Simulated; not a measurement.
# How long does CCSD(T) take for C6H5NS?

C6H5NS (SMILES C#Cc1cc(N)cs1) has 13 atoms, and is taken here as neutral and with spin multiplicity 1. A run at the CCSD(T)/def2-SVP level (141 basis functions) finished in 58 s, on 2 threads of an Arm Neoverse V2. Every run below took under a minute.

Neighbour distances include: C–S 1.73 to 1.75 Å, C–N 1.39 Å, C–C 1.22 to 1.43 Å, N–H 1.01 Å. Single points, run with an electronic-structure code. Each run used 2 threads of an Arm Neoverse V2.
- MP2 (def2-TZVPP, 329 functions; 12 frozen orbitals): 20 s; energy −683.44501 hartree, correlation energy −1.31577 hartree
- CCSD(T) (def2-SVP, 141 functions; 12 frozen orbitals): 58 s; energy −682.83121 hartree, correlation energy −1.16190 hartree

No ratio is drawn from the two times, since the runs differ in settings.

Another geometry was used too. Neighbour distances include: C–S 1.72 to 1.74 Å, C–N 1.39 Å, C–C 1.20 to 1.42 Å, N–H 1.01 Å. Single point, run with an electronic-structure code. Settings: def2-SVP (141 functions); no search from other starts. r²SCAN-D4 took 3.6 s on 2 threads of an Arm Neoverse V2. Result: energy −683.98479 hartree, HOMO–LUMO gap 3.32 eV.

The CCSD(T)/def2-SVP run was launched with `dft run input.yaml --threads 2 --pin off --max-ram 5220MiB --events-out events.jsonl --progress --plain --runs-dir runs`.

Times are wall-clock times, each measured once on a host shared with other jobs, which makes it rough. The program was a development build of December 2026, and later builds may differ in speed. Unless noted, its times include a search for a lower state from other starts. The results hold for the settings shown, and need not be converged.
